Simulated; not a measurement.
The cost of calculations on Al15PO24

The system is a supercell of composition Al15PO24. A run at the HSE06 level (40 atoms, 1×1×1 shifted k mesh) finished in 17 s, on 8 threads of an Intel Xeon Platinum 8259CL (Cascade Lake), building on an earlier run. Every run below took under a minute.

Cell: 40 atoms, edges of 5.181, 10.361 and 10.361 Å, angles of 55.3°, 8.76 Å³ per atom. Single points with forces, computed with an electronic-structure code. Settings: a 1×1×1 shifted k mesh; no spin polarisation. Each one ran with 8 threads of an Intel Xeon Platinum 8259CL (Cascade Lake).

Method  Basis                         Gap (eV)  Largest force (eV/Å)  Wall time  Notes
PBE     PAW (an earlier set), 550 eV  3.73      0.025                 3.0 s
r²SCAN  PAW (an earlier set), 500 eV  4.06      0.601                 3.9 s
HSE06   PAW (an earlier set), 420 eV  5.10      0.880                 17 s       started from an earlier run; also populations and analysis of states

No ratio to PBE is drawn for r²SCAN or HSE06, since the runs differ in settings.

The HSE06 run was launched with:
    dft run input.yaml --threads 8 --pin off --max-ram 18841MiB --backend cpu --events-out ev --progress --plain --runs-dir out

Each time is the wall time of a single run on a host shared with other jobs, which makes it rough. The program was a development build of December 2026, and later builds may differ in speed. Gaps lie between the cell's highest filled and lowest empty level on the k mesh. The 1×1×1 mesh is coarse, and a denser one would cost more. Results belong to these settings; their convergence is not shown here.
